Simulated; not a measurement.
# How long does r²SCAN take for C2H5OZn?

C2H5OZn has 9 atoms, and is taken here as neutral and with spin multiplicity 2. A run at the r²SCAN-D4/def2-SVP level (98 basis functions) needed 5.4 s, on 2 threads of an Arm Neoverse V1. Every run below took under ten seconds.

Neighbour distances include: Zn–O 2.34 Å, Zn–C 2.25 Å, C–O 1.25 Å, C–C 1.51 Å. Single points, run with an electronic-structure code. Settings: unrestricted. Each one ran with 2 threads of an Arm Neoverse V1.

| Method | Basis | Energy (hartree) | Wall time | Notes |
| --- | --- | --- | --- | --- |
| r²SCAN-D4 | def2-SVP (98 functions) | −1933.28293 | 5.4 s | no search from other starts |
| HF | STO-3G (38 functions) | −1908.93984 | 8.4 s |  |

No ratio is drawn from the two times, since the runs differ in settings. ⟨S²⟩ of the unrestricted determinant reaches 2.31, against 0.75 for a pure spin state.

The r²SCAN-D4/def2-SVP run was launched with `dft run input.yaml --threads 2 --pin off --max-ram 4350MiB --events-out events.jsonl --progress --plain --runs-dir runs`.

Times are wall-clock times, each measured once on a shared host, where other jobs can slow it. The times of the program are those of a development build of December 2026. Unless noted, its times include a search for a lower state from other starts. The results hold for the settings shown, and need not be converged.
